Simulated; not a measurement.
# What HF and r²SCAN cost for CH4F2GaN

CH4F2GaN (SMILES FC[NH][GaH][F]) has 9 atoms, and is taken here as neutral and with spin multiplicity 1. A run at the r²SCAN-D4/def2-SVP level (108 basis functions) finished in 1.8 s, on 2 threads of an Arm Neoverse V2.

Neighbour distances include: Ga–F 1.74 Å, Ga–N 1.90 Å, C–F 1.48 Å, C–N 1.40 Å. Single points, computed with an electronic-structure code. Hardware for each run: 2 threads of an Arm Neoverse V2.

| Method | Basis | Energy (hartree) | HOMO–LUMO gap (eV) | Wall time | Notes |
| --- | --- | --- | --- | --- | --- |
| r²SCAN-D4 | def2-SVP (108 functions) | −2219.23170 | 5.99 | 1.8 s | no search from other starts |
| HF | STO-3G (42 functions) | −2190.43452 | – | 0.20 s |  |

No ratio is drawn from the two times, since the runs differ in settings.

The r²SCAN-D4/def2-SVP run was launched with `dft run input.yaml --threads 2 --pin off --max-ram 5220MiB --events-out events.jsonl --progress --plain --runs-dir runs`.

Times are wall-clock times, each measured once on a shared host, where other jobs can slow it. The program was a development build of December 2026, and later builds may differ in speed. Unless noted, its times include a search for a lower state from other starts. Results belong to these settings; their convergence is not shown here.
